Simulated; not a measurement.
# How long does CCSD(T) take for C4Ca?

C4Ca has 5 atoms, and is taken here with a charge of +1 and with spin multiplicity 4, which need not be its ground state. A run at the CCSD(T)/def2-TZVPP level (160 basis functions) needed 84 s, on 4 threads of an Arm Neoverse V2, building on an earlier run. Every run below took under five minutes.

Neighbour distances: Ca–C 2.48 to 2.51 Å, C–C 1.29 to 1.37 Å. Single points, computed with an electronic-structure code. Settings: unrestricted; no search from other starts; started from an earlier run. Each one ran with 4 threads of an Arm Neoverse V2.

| Method | Basis | Energy (hartree) | Correlation energy (hartree) | Wall time | Notes |
| --- | --- | --- | --- | --- | --- |
| LDA | def2-TZVP (160 functions) | −826.26042 | – | 1.1 s |  |
| PBE-D4 | def2-TZVP (160 functions) | −829.11093 | – | 2.2 s |  |
| r²SCAN-D4 | def2-TZVP (160 functions) | −829.40277 | – | 5.5 s |  |
| HF | def2-TZVP (160 functions) | −827.80149 | – | 3.7 s |  |
| CAM-B3LYP-D4 | def2-TZVP (160 functions) | −829.44908 | – | 4.5 s |  |
| PBE0-D4 | def2-TZVP (160 functions) | −829.15191 | – | 3.2 s |  |
| r²SCAN0-D4 | def2-TZVP (160 functions) | −829.37232 | – | 6.0 s |  |
| B2PLYP | def2-TZVP (160 functions) | −829.23234 | – | 4.5 s | 9 frozen orbitals |
| MP2 | def2-TZVP (160 functions) | −828.48335 | −0.68184 | 2.5 s | 9 frozen orbitals |
| RPA@PBE | def2-TZVP (160 functions) | −828.89657 | −1.16530 | 3.4 s | 9 frozen orbitals |
| CCSD(T) | def2-TZVPP (160 functions) | −828.57556 | −0.77406 | 84 s | 9 frozen orbitals |

No ratio to PBE-D4/def2-TZVP is drawn for the higher levels, because of different settings or a start from an earlier run. ⟨S²⟩ of the unrestricted determinant reaches 3.97, against 3.75 for a pure spin state.

The CCSD(T)/def2-TZVPP run was launched with `dft run in.yaml --threads 4 --pin off --events-out ev --progress --plain --max-ram 3916MiB`.

Times are wall-clock times, each measured once on a host shared with other jobs, which makes it rough. The program was a development build of December 2026, and later builds may differ in speed. Results belong to these settings; their convergence is not shown here.
